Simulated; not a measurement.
# C4H4O2Zr: results and run times by method

C4H4O2Zr has 11 atoms, and is taken here with a charge of +1 and with spin multiplicity 2. A run at the CCSD(T)/def2-TZVPP level (298 basis functions) needed 57 s, on one NVIDIA H100 GPU and 2 threads of an AMD EPYC 7R13 (Zen 3). Every run below took under a minute.

Neighbour distances include: Zr–O 1.90 Å, Zr–C 2.20 Å, C–C 1.22 Å, O–H 0.95 Å. Single points, computed with an electronic-structure code. Settings: unrestricted; core potential. Each run used one NVIDIA H100 GPU and 2 threads of an AMD EPYC 7R13 (Zen 3).

| Method | Basis | Energy (hartree) | Correlation energy (hartree) | Wall time | Notes |
| --- | --- | --- | --- | --- | --- |
| PBE-D4 | def2-TZVPP (298 functions) | −351.81329 | – | 24 s |  |
| r²SCAN-D4 | def2-TZVPP (298 functions) | −352.00874 | – | 20 s |  |
| B3LYP-D4 | def2-TZVPP (298 functions) | −352.18208 | – | 22 s |  |
| PBE0-D4 | def2-TZVPP (298 functions) | −351.77335 | – | 11 s |  |
| ωB97M-V | def2-TZVPP (298 functions) | −351.94272 | – | 27 s |  |
| B2PLYP | def2-TZVPP (298 functions) | −351.82912 | – | 22 s | 6 frozen orbitals |
| MP2 | def2-QZVPP (543 functions) | −351.41487 | −1.48481 | 31 s | 6 frozen orbitals |
| CCSD(T) | def2-TZVPP (298 functions) | −351.36293 | −1.44973 | 57 s | 6 frozen orbitals |

No ratio to PBE-D4/def2-TZVPP is drawn for the higher levels, because of different settings or searches for a lower state.

The CCSD(T)/def2-TZVPP run was launched with `dft run in.yaml --threads 2 --pin off --events-out ev --progress --plain --max-ram 22528MiB --backend cuda --devices 0, --max-vram 18GiB`.

Each time is the wall time of a single run on a shared host, where other jobs can slow it. Other jobs may have used the GPU too. The program was a development build of December 2026, and later builds may differ in speed. Unless noted, its times include a search for a lower state from other starts. The results hold for the settings shown, and need not be converged.
